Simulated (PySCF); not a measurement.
# Timings for C4N4PrS4: BLYP and TPSS

C4N4PrS4 has 13 atoms, and is taken here with a charge of −1 and with spin multiplicity 1. A run at the TPSS level (217 basis functions) needed 73 s in PySCF, on 4 threads of an Intel Xeon at 2.5 GHz (Skylake/Cascade Lake), building on an earlier run.

Neighbour distances: Pr–N 2.35 Å, C–S 1.60 Å, C–N 1.19 Å. Single points with forces, run with PySCF 2.14.0. Settings: Pr lcecp-1-SVP with ECP48, N def2-SVP, C def2-SVP, S def2-SVP (217 functions); density fitting; 2 f electrons in the core, outside the multiplicity; started from an earlier run. Each run used 4 threads of an Intel Xeon at 2.5 GHz (Skylake/Cascade Lake).

| Method | Energy (hartree) | HOMO–LUMO gap (eV) | Wall time |
| --- | --- | --- | --- |
| BLYP | −1996.55441 | 3.65 | 51 s |
| TPSS | −1996.83686 | 3.86 | 73 s |

No cost ratio is given, because of a start from an earlier run.

The TPSS run was launched with `OMP_NUM_THREADS=4 python run.py`.

Times are wall-clock times, each measured once on a host shared with other jobs, which makes it rough. The results hold for the settings shown, and need not be converged.
